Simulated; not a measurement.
# The cost of calculations on Zn22BiF48

The system is a supercell of composition Zn22BiF48. A run at the HSE06 level (71 atoms, 1×1×1 shifted k mesh) needed 72 s, on one NVIDIA GB300 GPU and 8 threads of an Arm Neoverse V2.

Cell: 71 atoms, edges of 9.434, 9.434 and 9.386 Å, angles of 90°, 11.77 Å³ per atom. Single point with forces, populations and analysis of states, run with an electronic-structure code. Settings: plane waves to 420 eV with PAW; a 1×1×1 shifted k mesh; spin-polarised; symmetry off. HSE06 took 72 s on one NVIDIA GB300 GPU and 8 threads of an Arm Neoverse V2. Result: gap 0.32 eV, largest force 0.358 eV/Å, net moment 1.00 μB.

At one k point in this cell, the results of HSE06 may be off.

Starting cell: 71 atoms, edges of 9.434, 9.434 and 9.386 Å, angles of 90°, 11.77 Å³ per atom. Its atoms' positions may differ from those above. Relaxation of the atoms, run with an electronic-structure code. Further output: populations. Settings: plane waves to 420 eV with PAW; a 1×1×1 shifted k mesh; spin-polarised; symmetry off. PBEsol took 26 s on one NVIDIA GB300 GPU and 8 threads of an Arm Neoverse V2. Result: gap 0.03 eV, net moment 0.99 μB.

The HSE06 run was launched with `dft run in.yaml --threads 8 --pin off --max-ram 118750MiB --runs-dir r --events-out ev --progress --plain --backend cuda --devices 0,`.

Each time is the wall time of a single run on a host shared with other jobs, which makes it rough. Other jobs may have used the GPU too. The times of the program are those of a development build of December 2026. With spin, its times can include a search for a lower state. Gaps lie between the cell's highest filled and lowest empty level on the k mesh. Results belong to these settings; their convergence is not shown here.
